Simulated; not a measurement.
# TlAl2As3: results and run times by method

The system is a crystal of composition TlAl2As3. A relaxation of cell and atoms at the r²SCAN+rVV10 level (6 atoms, 6×6×6 k mesh) finished in 72 s, on 2 threads of an AMD EPYC 7R13 (Zen 3). Every run below took under five minutes.

Starting cell: 6 atoms, space group Cmmm, edges of 6.640, 6.640 and 4.127 Å, angles of 90°, 90° and 131.9°, 22.56 Å³ per atom. Relaxation of cell and atoms, run with an electronic-structure code. Settings: plane waves to 500 eV with PAW; a 6×6×6 k mesh; no spin polarisation. r²SCAN+rVV10 took 72 s on 2 threads of an AMD EPYC 7R13 (Zen 3). Result: relaxed volume 22.62 Å³/atom, no gap.

Starting cell: 12 atoms, edges of 6.835, 6.767 and 8.351 Å, angles of 89.4°, 90.5° and 133.5°, 23.33 Å³ per atom. Relaxation of cell and atoms, computed with an electronic-structure code. Settings: plane waves to 420 eV with PAW; a 4×4×2 k mesh; no spin polarisation. PBEsol took 30 s on one NVIDIA H100 GPU and 2 threads of an AMD EPYC 7R13 (Zen 3). Result: relaxed volume 21.33 Å³/atom, no gap.

The r²SCAN+rVV10 run was launched with `dft run input.yaml --threads 2 --pin off --max-ram 20275MiB --backend cpu --events-out ev --progress --plain --runs-dir out`.

Each time is the wall time of a single run on a shared host, where other jobs can slow it. Other jobs may have used the GPU too. The times of the program are those of a development build of December 2026. Results belong to these settings; their convergence is not shown here.
